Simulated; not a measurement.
Timings for Ba2MgTlO6: PBE and HSE06

The system is a crystal of composition Ba2MgTlO6 with a charge of −1 per cell. A run at the HSE06 level (10 atoms, 2×2×2 k mesh) needed 49 s, on 2 threads of an Arm Neoverse V1. Every run below took under a minute.

Cell: 10 atoms, space group Fm-3m, edges of 5.859 Å, angles of 60°, 14.22 Å³ per atom. Single points with forces and stress, run with an electronic-structure code. Settings: plane waves to 420 eV with PAW; no spin polarisation.

Method  k mesh  Gap (eV)  Largest force (eV/Å)  Wall time  Hardware                    Notes
PBE     4×4×4   none      3.060                 9.0 s      1 thread, Arm Neoverse N1
HSE06   2×2×2   none      2.610                 49 s       2 threads, Arm Neoverse V1  also DOS, Bader charges, populations and fields on a grid

No cost ratio is given, since the runs differ in hardware and settings. The forces show that the atoms are well away from equilibrium.

The HSE06 run was launched with:
    dft run input.yaml --threads 2 --pin off --max-ram 5120MiB --backend cpu --events-out ev --progress --plain --runs-dir out

Each time is the wall time of a single run on a shared host, where other jobs can slow it. The times of the program are those of a development build of December 2026. The 2×2×2 mesh is coarse, and a denser one would cost more. Results belong to these settings; their convergence is not shown here.
